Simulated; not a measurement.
# The cost of calculations on C3H6BN

C3H6BN (SMILES CNC1=CB1) has 11 atoms, and is taken here as neutral and with spin multiplicity 1. A run at the CCSD(T)/def2-TZVPP level (239 basis functions) needed 10 min, on 2 threads of an Arm Neoverse V2.

Neighbour distances include: C–N 1.33 to 1.44 Å, C–C 1.36 Å, B–C 1.45 to 1.48 Å, N–H 1.01 Å. Single points, run with an electronic-structure code. Hardware for each run: 2 threads of an Arm Neoverse V2.

| Method | Basis | Energy (hartree) | Correlation energy (hartree) | HOMO–LUMO gap (eV) | Dipole (D) | Wall time | Notes |
| --- | --- | --- | --- | --- | --- | --- | --- |
| BLYP-D4 | def2-TZVPP (239 functions) | −197.47799 | – | 5.32 | – | 3.2 s |  |
| revPBE-D4 | def2-TZVPP (239 functions) | −197.51802 | – | 5.39 | – | 3.0 s |  |
| B97M-V | def2-TZVPP (239 functions) | −197.55791 | – | 5.93 | – | 13 s |  |
| r²SCAN-D4 | def2-TZVPP (239 functions) | −197.43008 | – | 5.88 | 3.02 | 7.5 s | also forces |
| HSE06-D4 | def2-TZVPP (239 functions) | −197.30073 | – | 6.68 | – | 4.1 s |  |
| PBE0-D4 | def2-TZVPP (239 functions) | −197.31298 | – | 7.46 | – | 3.7 s |  |
| ωB97X-V | def2-TZVPP (239 functions) | −197.49207 | – | 11.78 | – | 11 s |  |
| PBE-QIDH | def2-TZVPP (239 functions) | −197.27175 | – | – | – | 8.5 s | 5 frozen orbitals |
| MP2 | def2-QZVPP (465 functions) | −197.09497 | −0.83518 | – | – | 36 s | 5 frozen orbitals |
| RPA@PBE | def2-TZVPP (239 functions) | −197.49203 | −1.28684 | – | – | 8.5 s | 5 frozen orbitals |
| CCSD(T) | def2-TZVPP (239 functions) | −197.10536 | −0.85445 | – | – | 10 min | 5 frozen orbitals |

On like hardware and at like settings, PBE-QIDH/def2-TZVPP took about 2.7 times as long as BLYP-D4/def2-TZVPP, RPA@PBE/def2-TZVPP about 2.7 times and CCSD(T)/def2-TZVPP about 190 times. No ratio to BLYP-D4/def2-TZVPP is drawn for r²SCAN-D4/def2-TZVPP or MP2/def2-QZVPP, since the runs differ in settings.

The CCSD(T)/def2-TZVPP run was launched with `dft run in.yaml --threads 2 --pin off --events-out ev --progress --plain --max-ram 4352MiB`.

Times are wall-clock times, each measured once on a shared host, where other jobs can slow it. The times of the program are those of a development build of December 2026. Unless noted, its times include a search for a lower state from other starts. Results belong to these settings; their convergence is not shown here.
